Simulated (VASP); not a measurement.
# C at 2 levels of theory: results, times and hardware

The system is a crystal of composition C. A run at the r²SCAN level (4 atoms, 8×6×8 k mesh) took 2.1 min in VASP, with 1 MPI rank on an AMD EPYC (Zen 5). Every run below took under five minutes.

Starting cell: 8 atoms, space group Cmce, edges of 3.269, 3.269 and 4.305 Å, angles of 90°, 90° and 97.4°, 5.70 Å³ per atom. Relaxation of cell and atoms, run with VASP 6.6.1. Settings: plane waves to 600 eV with PAW (C); a 6×6×4 k mesh; no spin polarisation. PBE took 2.6 min with 1 MPI rank on an Intel Xeon Platinum 8488C (Sapphire Rapids). Result: relaxed volume 6.02 Å³/atom, gap 2.76 eV.

Another cell: 4 atoms, space group Cmce, edges of 2.469, 3.267 and 4.106 Å, angles of 90°, 107.5° and 90°, 7.90 Å³ per atom. Single point with forces and stress, computed with VASP 6.6.1. Settings: plane waves to 660 eV with PAW (C); an 8×6×8 k mesh; no spin polarisation. r²SCAN took 2.1 min with 1 MPI rank on an AMD EPYC (Zen 5). Result: no gap, pressure 48.7 GPa, largest force 0.083 eV/Å.

The time of r²SCAN includes a first step with PBE, which took 34 s.

Each step of the r²SCAN run was launched with `mpirun -np 1 vasp_std > vasp.out`.

Times are wall-clock times, each measured once on a host shared with other jobs, which makes it rough. Gaps are read on the k mesh, which can miss the band edges. Results belong to these settings; their convergence is not shown here.
